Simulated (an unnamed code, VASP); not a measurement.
# What PBE and HSE06 cost for LaTlO2

The system is a crystal of composition LaTlO2. A run at the HSE06 level (4 atoms, 6×6×4 k mesh) finished in 4.0 h in VASP, with 1 MPI rank on an AMD EPYC (Zen 5).

Cell: 4 atoms, space group P4/mmm, edges of 3.781, 3.781 and 5.031 Å, angles of 90°, 17.98 Å³ per atom. Single points with forces and stress, computed with VASP 6.6.1. Settings: no spin polarisation.

| Method | Basis | k mesh | Gap (eV) | Pressure (GPa) | Wall time | Hardware |
| --- | --- | --- | --- | --- | --- | --- |
| PBE | PAW (La, O, Tl_d), 600 eV | 6×6×4 | none | 1.2 | 54 s | 1 MPI rank, AMD EPYC (Zen 5) |
| r²SCAN | PAW (La, O, Tl_d), 520 eV | 6×6×6 | none | −0.1 | 5.6 min | 1 MPI rank, Intel Xeon 6975P-C (Granite Rapids) |
| HSE06 | PAW (La, O, Tl_d), 520 eV | 6×6×4 | none | 0.1 | 4.0 h | 1 MPI rank, AMD EPYC (Zen 5) |

No ratio to PBE is drawn for r²SCAN or HSE06, since the runs differ in hardware or settings. The times of r²SCAN and HSE06 include a first step with PBE, which took 29 s and 42 s.

The cell is the same as above. Single points, computed with the unnamed code. Settings: no spin polarisation.

| Method | Basis | k mesh | Gap (eV) | Pressure (GPa) | Hardware | Notes |
| --- | --- | --- | --- | --- | --- | --- |
| PBE | PAW, 420 eV | 6×6×4 | none | – | 4 threads, Intel Xeon Platinum 8259CL (Cascade Lake) | also optical spectra |
| r²SCAN | PAW, 500 eV | 6×6×4 | none | – | 4 threads, Intel Xeon Platinum 8259CL (Cascade Lake) | also fields on a grid and optical spectra |
| HSE06 | PAW, 420 eV | 4×4×2 | – | 0.7 | 4 threads, Intel Xeon Platinum 8488C (Sapphire Rapids) | also forces and stress |

No ratio to PBE is drawn for r²SCAN or HSE06, since the runs differ in hardware or settings.

Starting cell: 4 atoms, space group P4/mmm, edges of 3.715, 3.715 and 5.011 Å, angles of 90°, 17.29 Å³ per atom. Relaxation of cell and atoms, computed with VASP 6.6.1. Settings: plane waves to 600 eV with PAW (La, O, Tl_d); a 6×6×6 k mesh; no spin polarisation. r²SCAN+rVV10 took 22 min with 1 MPI rank on an AMD EPYC (Zen 5). Result: relaxed volume 17.70 Å³/atom, no gap.

The time of r²SCAN+rVV10 includes a first step with PBE, which took 42 s.

Each step of the HSE06 (VASP) run was launched with `mpirun -np 1 vasp_std > vasp.out`.

Each time is the wall time of a single run on a shared host, where other jobs can slow it. Results belong to these settings; their convergence is not shown here.
